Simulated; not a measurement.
# What PBE and CCSD(T) cost for C2H8BGaO

C2H8BGaO (SMILES [BH2][GaH][O]CC) has 13 atoms, and is taken here as neutral and with spin multiplicity 1. A run at the CCSD(T)/def2-TZVPP level (284 basis functions) took 18 s, on one NVIDIA H100 GPU and 2 threads of an AMD EPYC 7R13 (Zen 3).

Neighbour distances include: Ga–O 1.79 Å, Ga–B 2.08 Å, C–O 1.41 Å, C–C 1.51 Å. Single points, computed with an electronic-structure code. Each one ran with one NVIDIA H100 GPU and 2 threads of an AMD EPYC 7R13 (Zen 3).

| Method | Basis | Energy (hartree) | Correlation energy (hartree) | HOMO–LUMO gap (eV) | Dipole (D) | Wall time | Notes |
| --- | --- | --- | --- | --- | --- | --- | --- |
| PBE-D4 | def2-TZVPP (284 functions) | −2105.46464 | – | 2.80 | 0.68 | 7.5 s | also forces |
| r²SCAN-D4 | def2-TZVPP (284 functions) | −2105.87697 | – | 3.44 | 0.75 | 6.5 s | also forces |
| PBE0-D4 | def2-TZVPP (284 functions) | −2105.52676 | – | 5.23 | – | 5.5 s |  |
| ωB97M-V | def2-TZVPP (284 functions) | −2105.79707 | – | 9.46 | 0.92 | 8.5 s | also forces |
| ωB97X-V | def2-TZVPP (284 functions) | −2105.76584 | – | 9.90 | – | 8.5 s |  |
| B2PLYP | def2-TZVPP (284 functions) | −2105.47501 | – | – | – | 14 s | 13 frozen orbitals |
| MP2 | def2-QZVPP (557 functions) | −2104.49759 | −1.21105 | – | – | 7.0 s | 13 frozen orbitals |
| CCSD(T) | def2-TZVPP (284 functions) | −2104.23180 | −0.99443 | – | – | 18 s | 13 frozen orbitals |

No ratio to PBE-D4/def2-TZVPP is drawn for the higher levels, because of different settings or a GPU on a shared host.

The CCSD(T)/def2-TZVPP run was launched with `dft run in.yaml --threads 2 --pin off --events-out ev --progress --plain --max-ram 32768MiB --backend cuda --devices 0, --max-vram 18GiB`.

Each time is the wall time of a single run on a host shared with other jobs, which makes it rough. Other jobs may have used the GPU too. The times of the program are those of a development build of December 2026. Unless noted, its times include a search for a lower state from other starts. Results belong to these settings; their convergence is not shown here.
